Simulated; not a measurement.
# The cost of calculations on BaBAsO5

The system is a periodic cell of composition BaBAsO5. A run at the r²SCAN level (24 atoms, 3×3×3 k mesh) took 59 s, on 1 thread of an Intel Xeon 6975P-C (Granite Rapids). Every run below took under a minute.

Cell: 24 atoms, space group P3_121, edges of 7.440, 7.440 and 7.202 Å, angles of 90°, 90° and 120°, 14.38 Å³ per atom. Single points with forces, stress, populations and field gradients, computed with an electronic-structure code. Settings: a 3×3×3 k mesh; no spin polarisation. Each run used 1 thread of an Intel Xeon 6975P-C (Granite Rapids).

| Method | Basis | Gap (eV) | Pressure (GPa) | Largest force (eV/Å) | Wall time | Notes |
| --- | --- | --- | --- | --- | --- | --- |
| PBE | PAW, 420 eV | 3.56 | −1.4 | 0.326 | 26 s |  |
| r²SCAN | PAW, 500 eV | 4.18 | −5.8 | 1.042 | 59 s | also fields on a grid |

No cost ratio is given, since the runs differ in settings.

The r²SCAN run was launched with `dft run input.yaml --threads 1 --pin off --max-ram 2560MiB --backend cpu --events-out ev --progress --plain --runs-dir out`.

Times are wall-clock times, each measured once on a host shared with other jobs, which makes it rough. The program was a development build of December 2026, and later builds may differ in speed. Gaps are read on the k mesh, which can miss the band edges. Results belong to these settings; their convergence is not shown here.
